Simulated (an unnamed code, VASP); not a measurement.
PdS2: results and run times by method

The system is a crystal of composition PdS2. A relaxation of cell and atoms at the r²SCAN+rVV10 level (6 atoms, 6×6×6 k mesh) needed 1.9 h in VASP, with 1 MPI rank on an Intel Xeon.

Starting cell: 6 atoms, space group Ibam, edges of 5.590 Å, angles of 132.1°, 97.8° and 101.2°, 19.74 Å³ per atom. Relaxation of cell and atoms, run with VASP 6.6.1. Settings: plane waves to 550 eV with PAW (Pd, S); a 6×6×6 k mesh; no spin polarisation. r²SCAN+rVV10 took 1.9 h with 1 MPI rank on an Intel Xeon. Result: relaxed volume 19.85 Å³/atom, no gap.

The time of r²SCAN+rVV10 includes a first relaxation with PBE, which took 32 min.

Starting cell: 6 atoms, space group P1, edges of 5.557, 5.582 and 5.607 Å, angles of 131.5°, 96.2° and 102.1°, 19.96 Å³ per atom. Relaxation of cell and atoms, computed with the unnamed code. Further output: fields on a grid. Settings: plane waves to 420 eV with PAW; a 4×4×4 k mesh; no spin polarisation; PBEsol. Result: relaxed volume 19.64 Å³/atom, no gap.

Each step of the r²SCAN+rVV10 run was launched with:
    mpirun -np 1 vasp_std > vasp.out

Each time is the wall time of a single run on a shared host, where other jobs can slow it. The unnamed code was a development build of December 2026. The results hold for the settings shown, and need not be converged.
